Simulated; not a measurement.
# Timings for MnSi17N24: r²SCAN and HSE06

The system is a supercell of composition MnSi17N24 with a charge of −2 per cell. A run at the HSE06 level (42 atoms, 1×1×1 shifted k mesh) took 92 s, on 7 threads of an Arm Neoverse V2.

Cell: 42 atoms, edges of 7.625, 7.625 and 8.731 Å, angles of 90°, 90° and 120°, 10.47 Å³ per atom. Single points with forces, populations and analysis of states, computed with an electronic-structure code. Settings: a 1×1×1 shifted k mesh; spin-polarised; symmetry off. Each run used 7 threads of an Arm Neoverse V2.
- r²SCAN (plane waves to 500 eV with PAW): 28 s; gap 2.95 eV, largest force 0.666 eV/Å, net moment 5.00 μB
- HSE06 (plane waves to 420 eV with PAW): 92 s; gap 4.48 eV, largest force 0.838 eV/Å, net moment 5.00 μB

No ratio is drawn from the two times, since the runs differ in settings. The forces show that the atoms are well away from equilibrium.

The HSE06 run was launched with `dft run in.yaml --threads 7 --pin off --max-ram 13300MiB --runs-dir r --events-out ev --progress --plain`.

Each time is the wall time of a single run on a host shared with other jobs, which makes it rough. The program was a development build of December 2026, and later builds may differ in speed. With spin, its times can include a search for a lower state. Gaps lie between the cell's highest filled and lowest empty level on the k mesh. The 1×1×1 mesh is coarse, and a denser one would cost more. Results belong to these settings; their convergence is not shown here.
